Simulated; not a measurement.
# Timings for C3H2Li2: HF and r²SCAN

C3H2Li2 has 7 atoms, and is taken here as neutral and with spin multiplicity 1. A run at the r²SCAN-D4/def2-SVP level (70 basis functions) needed 1.2 s, on 1 thread of an Intel Xeon 6975P-C (Granite Rapids). Every run below took under ten seconds.

Neighbour distances: C–C 1.23 to 1.40 Å, Li–C 1.90 to 2.29 Å, Li–Li 3.14 Å, C–H 1.06 to 1.09 Å. Single points, run with an electronic-structure code. Each run used 1 thread of an Intel Xeon 6975P-C (Granite Rapids).

| Method | Basis | Energy (hartree) | Wall time | Notes |
| --- | --- | --- | --- | --- |
| r²SCAN-D4 | def2-SVP (70 functions) | −130.27994 | 1.2 s | no search from other starts |
| HF | STO-3G (27 functions) | −127.87925 | 0.12 s |  |

No cost ratio is given, since the runs differ in settings.

The r²SCAN-D4/def2-SVP run was launched with `dft run input.yaml --threads 1 --pin off --max-ram 2610MiB --events-out events.jsonl --progress --plain --runs-dir runs`.

Each time is the wall time of a single run on a host shared with other jobs, which makes it rough. The program was a development build of December 2026, and later builds may differ in speed. Unless noted, its times include a search for a lower state from other starts. The results hold for the settings shown, and need not be converged.
